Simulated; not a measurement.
# CHLiS: results and run times by method

CHLiS (SMILES [Li-]1[CH]=[S+]1) has 4 atoms, and is taken here as neutral and with spin multiplicity 3, which need not be its ground state. A run at the CCSD(T)/def2-TZVPP level (106 basis functions) took 19 s, on 1 thread of an Arm Neoverse V1. Every run below took under a minute.

Neighbour distances: C–S 1.67 Å, Li–S 2.22 Å, Li–C 2.05 Å, C–H 1.10 Å. Single point, computed with an electronic-structure code. Settings: def2-TZVPP (106 functions); unrestricted. CCSD(T) (6 frozen orbitals) took 19 s on 1 thread of an Arm Neoverse V1. Result: energy −443.79536 hartree, correlation energy −0.38778 hartree.

Another geometry was used too. Neighbour distances: C–S 1.66 Å, Li–S 2.23 Å, Li–C 1.91 Å, C–H 1.11 Å. Single point, run with an electronic-structure code. Settings: def2-TZVPD (109 functions); unrestricted. PBE0 took 3.9 s on 1 thread of an Arm Neoverse V1. Result: energy −444.16094 hartree.

The CCSD(T)/def2-TZVPP run was launched with `dft run input.yaml --threads 1 --pin off --max-ram 2610MiB --events-out events.jsonl --progress --plain --runs-dir runs`.

Each time is the wall time of a single run on a host shared with other jobs, which makes it rough. The times of the program are those of a development build of December 2026. Unless noted, its times include a search for a lower state from other starts. Results belong to these settings; their convergence is not shown here.
